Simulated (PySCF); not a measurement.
# Timings for C4H10OSi2: KT3 and X3LYP

C4H10OSi2 (SMILES C=C[SiH2]C=CO[SiH3]) has 17 atoms, and is taken here as neutral and with spin multiplicity 1. An NMR calculation at the X3LYP/pcSseg-1 level (183 basis functions) took 44 s in PySCF, on 1 thread of an AMD EPYC 7571. Every run below took under five minutes.

Neighbour distances include: Si–O 1.63 Å, Si–C 1.88 to 1.89 Å, C–O 1.35 Å, C–C 1.32 to 1.33 Å. NMR calculations, run with PySCF 2.14.0 (with in-house routines). Settings: pcSseg-1 (183 functions); density fitting. Each one ran with 1 thread of an AMD EPYC 7571.
- KT3: 71 s; mean C shielding 60.3 ppm, mean H shielding 26.30 ppm, HOMO–LUMO gap 4.73 eV
- X3LYP (continuum solvent, tetrahydrofuran): 44 s; mean C shielding 44.7 ppm, mean H shielding 26.23 ppm, HOMO–LUMO gap 6.43 eV

No cost ratio is given, since the runs differ in settings.

Times are wall-clock times, each measured once on a shared host, where other jobs can slow it. The results hold for the settings shown, and need not be converged.
